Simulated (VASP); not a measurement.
# Timings for Ba3Si: LDA, r²SCAN and more

The system is a crystal of composition Ba3Si. A run at the r²SCAN level (4 atoms, 6×6×6 k mesh) needed 3.0 min in VASP, with 1 MPI rank on an AMD EPYC (Zen 5). Every run below took under five minutes.

Cell: 4 atoms, space group Pm-3m, edges of 5.383 Å, angles of 90°, 39.00 Å³ per atom. Single points, computed with VASP 6.6.1. Settings: plane waves to 520 eV with PAW (Ba_sv, Si); a 6×6×6 k mesh; no spin polarisation.
- LDA: 32 s with 1 MPI rank on an Intel Xeon 6975P-C (Granite Rapids); no gap, pressure −2.1 GPa
- PBEsol: 36 s with 1 MPI rank on an Intel Xeon 6975P-C (Granite Rapids); no gap, pressure −1.1 GPa
- r²SCAN (also fields on a grid): 3.0 min with 1 MPI rank on an AMD EPYC (Zen 5); no gap, pressure 0.4 GPa

No ratio to LDA is drawn for r²SCAN, since the runs differ in hardware and settings. The time of r²SCAN includes a first step with PBE, which took 36 s.

Each step of the r²SCAN run was launched with `mpirun -np 1 vasp_std > vasp.out`.

Times are wall-clock times, each measured once on a host shared with other jobs, which makes it rough. The results hold for the settings shown, and need not be converged.
